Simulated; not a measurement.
# How long does r²SCAN take for C3H8AlIn?

C3H8AlIn has 13 atoms, and is taken here as neutral and with spin multiplicity 1. A run at the r²SCAN-D4/def2-SVP level (126 basis functions) finished in 3.9 s, on 2 threads of an Arm Neoverse V1.

Neighbour distances include: In–Al 2.84 Å, Al–C 2.06 Å, C–C 1.48 to 1.53 Å, Al–H 1.55 to 1.67 Å. Single points, run with an electronic-structure code. Hardware for each run: 2 threads of an Arm Neoverse V1.
- r²SCAN-D4 (def2-SVP, 126 functions; no search from other starts; core potential): 3.9 s; energy −551.46605 hartree
- HF (STO-3G, 59 functions): 0.66 s; energy −6038.64839 hartree

No cost ratio is given, since the runs differ in settings.

The r²SCAN-D4/def2-SVP run was launched with `dft run input.yaml --threads 2 --pin off --max-ram 4350MiB --events-out events.jsonl --progress --plain --runs-dir runs`.

Times are wall-clock times, each measured once on a host shared with other jobs, which makes it rough. The times of the program are those of a development build of December 2026. Unless noted, its times include a search for a lower state from other starts. Results belong to these settings; their convergence is not shown here.
